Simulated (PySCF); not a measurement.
# Timings for C3HAlN3: ωB97X and PBE0

C3HAlN3 (SMILES N#[C][AlH-]([C]#N)[C]#N) has 8 atoms, and is taken here with a charge of −1 and with spin multiplicity 1. An NMR calculation at the PBE0/pcSseg-1 level (131 basis functions) took 6.2 s in PySCF, on 1 thread of an Arm Neoverse V2. Every run below took under ten seconds.

Neighbour distances: Al–C 1.99 Å, C–N 1.16 Å, Al–H 1.60 Å. NMR calculation, computed with PySCF 2.14.0 (with in-house routines). Settings: pcSseg-1 (131 functions); density fitting. PBE0 took 6.2 s on 1 thread of an Arm Neoverse V2. Result: mean C shielding 46.5 ppm, mean H shielding 28.03 ppm, HOMO–LUMO gap 8.30 eV.

The geometry is the same as above. Single point, run with PySCF 2.14.0 (with in-house routines). Settings: ma-def2-SVP (135 functions); density fitting; continuum solvent, dichloromethane. ωB97X-D3(BJ) took 3.1 s on 1 thread of an Arm Neoverse V2. Result: energy −521.63301 hartree, HOMO–LUMO gap 12.04 eV.

Each time is the wall time of a single run on a host shared with other jobs, which makes it rough. The results hold for the settings shown, and need not be converged.
